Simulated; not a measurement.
# The cost of calculations on In2Sb

The system is a crystal of composition In2Sb. A relaxation of cell and atoms at the r²SCAN level (6 atoms, 4×4×4 k mesh) needed 1.9 min, on 1 thread of an Intel Xeon 6975P-C (Granite Rapids). Every run below took under five minutes.

Starting cell: 6 atoms, space group P4/nmm, edges of 4.737, 4.737 and 7.228 Å, angles of 90°, 27.04 Å³ per atom. Relaxations of cell and atoms, computed with an electronic-structure code. Settings: a 4×4×4 k mesh; no spin polarisation.

| Method | Basis | Relaxed volume (Å³/atom) | Gap (eV) | Wall time | Hardware |
| --- | --- | --- | --- | --- | --- |
| PBE | PAW, 420 eV | 28.91 | none | 90 s | 1 thread, Intel Xeon Platinum 8488C (Sapphire Rapids) |
| r²SCAN | PAW, 500 eV | 28.07 | none | 1.9 min | 1 thread, Intel Xeon 6975P-C (Granite Rapids) |

No ratio is drawn from the two times, since the runs differ in hardware and settings.

The r²SCAN run was launched with `dft run input.yaml --threads 1 --pin off --max-ram 2560MiB --backend cpu --events-out ev --progress --plain --runs-dir out`.

Times are wall-clock times, each measured once on a shared host, where other jobs can slow it. The times of the program are those of a development build of December 2026. Results belong to these settings; their convergence is not shown here.
